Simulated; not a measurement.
# How long does B3LYP take for BH3SClF?

BH3SClF has 7 atoms, and is taken here as neutral and with spin multiplicity 1. A geometry optimisation at the B3LYP/def2-SVP level (79 basis functions) finished in 79 s, on 1 thread of an Arm Neoverse V1. Every run below took under five minutes.

Neighbour distances at the start include: B–Cl 1.76 Å, B–S 1.86 Å, B–F 1.32 Å, S–H 1.35 Å. No bond of normal length joins BHSClF and H2, which come within 2.31 Å. Geometry optimisation, run with an electronic-structure code. Settings: def2-SVP (79 functions). B3LYP took 79 s on 1 thread of an Arm Neoverse V1. Result: energy −984.66037 hartree, dipole 1.17 D.

Neighbour distances at the start include: B–Cl 1.76 Å, B–S 1.86 Å, B–F 1.32 Å, S–H 1.35 Å. No bond of normal length joins BHSClF and H2, which come within 2.29 Å. Geometry optimisation, computed with an electronic-structure code. Settings: def2-SVP (79 functions). r²SCAN-D4 took 25 s on 2 threads of an Arm Neoverse V2. Result: energy −984.51116 hartree, dipole 1.35 D.

The B3LYP run was launched with `dft run input.yaml --threads 1 --pin off --max-ram 2048MiB --backend cpu --events-out ev --progress --plain --runs-dir out`.

Each time is the wall time of a single run on a shared host, where other jobs can slow it. The times of the program are those of a development build of December 2026. Unless noted, its times include a search for a lower state from other starts. The results hold for the settings shown, and need not be converged.
